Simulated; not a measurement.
# What HF and r²SCAN cost for SnSiNH4F

SnSiNH4F (SMILES [F][Sn-]1[NH2+][SiH2]1) has 8 atoms, and is taken here as neutral and with spin multiplicity 1. A run at the r²SCAN-D4/def2-SVP level (92 basis functions) finished in 1.5 s, on 1 thread of an Intel Xeon 6975P-C (Granite Rapids).

Neighbour distances include: Sn–Si 2.59 Å, Sn–F 2.06 Å, Sn–N 2.42 Å, Si–N 1.86 Å. Single points, run with an electronic-structure code. Each run used 1 thread of an Intel Xeon 6975P-C (Granite Rapids).

| Method | Basis | Energy (hartree) | HOMO–LUMO gap (eV) | Wall time | Notes |
| --- | --- | --- | --- | --- | --- |
| r²SCAN-D4 | def2-SVP (92 functions) | −660.60444 | 3.88 | 1.5 s | no search from other starts; core potential |
| HF | STO-3G (50 functions) | −6402.98627 | – | 0.73 s |  |

No ratio is drawn from the two times, since the runs differ in settings.

The r²SCAN-D4/def2-SVP run was launched with `dft run input.yaml --threads 1 --pin off --max-ram 2610MiB --events-out events.jsonl --progress --plain --runs-dir runs`.

Times are wall-clock times, each measured once on a shared host, where other jobs can slow it. The program was a development build of December 2026, and later builds may differ in speed. Unless noted, its times include a search for a lower state from other starts. Results belong to these settings; their convergence is not shown here.
